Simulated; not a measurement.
# C2H5BO2: results and run times by method

C2H5BO2 (SMILES COC1BO1) has 10 atoms, and is taken here as neutral and with spin multiplicity 1. A geometry optimisation at the PBE0-D4/def2-SVPD level (146 basis functions) took 75 s, on 1 thread of an Arm Neoverse V1.

Neighbour distances at the start include: C–O 1.36 to 1.58 Å, B–O 1.34 Å, B–C 1.53 Å, C–H 1.10 to 1.11 Å. Geometry optimisations, computed with an electronic-structure code. Settings: def2-SVPD (146 functions). Each one ran with 1 thread of an Arm Neoverse V1.

| Method | Energy (hartree) | Dipole (D) | Wall time |
| --- | --- | --- | --- |
| PBE-D4 | −254.02268 | 1.63 | 29 s |
| PBE0-D4 | −254.03043 | 1.30 | 75 s |

No ratio is drawn from the two times, because of possibly different numbers of steps.

The PBE0-D4 run was launched with `dft run input.yaml --threads 1 --pin off --max-ram 2560MiB --backend cpu --events-out ev --progress --plain --runs-dir out`.

Times are wall-clock times, each measured once on a host shared with other jobs, which makes it rough. The program was a development build of December 2026, and later builds may differ in speed. Unless noted, its times include a search for a lower state from other starts. The results hold for the settings shown, and need not be converged.
